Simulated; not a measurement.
Timings for C6H3NO2: r²SCAN, CCSD(T) and more

C6H3NO2 (SMILES N#CC1C(=O)C=CC1=O) has 12 atoms, and is taken here as neutral and with spin multiplicity 1. A run at the CCSD(T)/def2-SVP level (141 basis functions) took 35 s, on 4 threads of an Arm Neoverse V1.

Neighbour distances: C–O 1.20 Å, C–N 1.16 Å, C–C 1.35 to 1.55 Å, C–H 1.09 to 1.11 Å. Single points, run with an electronic-structure code. Hardware for each run: 4 threads of an Arm Neoverse V1.

Method   Basis                       Energy (hartree)  Correlation energy (hartree)  Wall time  Notes
MP2      def2-TZVPP (321 functions)  −434.81130        −1.55036                      9.9 s      9 frozen orbitals
CCSD(T)  def2-SVP (141 functions)    −434.10884        −1.35135                      35 s       9 frozen orbitals

No cost ratio is given, since the runs differ in settings.

Another geometry was used too. Neighbour distances: C–O 1.20 Å, C–N 1.14 Å, C–C 1.34 to 1.54 Å, C–H 1.08 to 1.09 Å. Single point, run with an electronic-structure code. Settings: def2-SVP (141 functions); no search from other starts. r²SCAN-D4 took 2.0 s on 4 threads of an Arm Neoverse V1. Result: energy −435.02806 hartree.

The CCSD(T)/def2-SVP run was launched with:
    dft run input.yaml --threads 4 --pin off --max-ram 7830MiB --events-out events.jsonl --progress --plain --runs-dir runs

Each time is the wall time of a single run on a host shared with other jobs, which makes it rough. The program was a development build of December 2026, and later builds may differ in speed. Unless noted, its times include a search for a lower state from other starts. The results hold for the settings shown, and need not be converged.
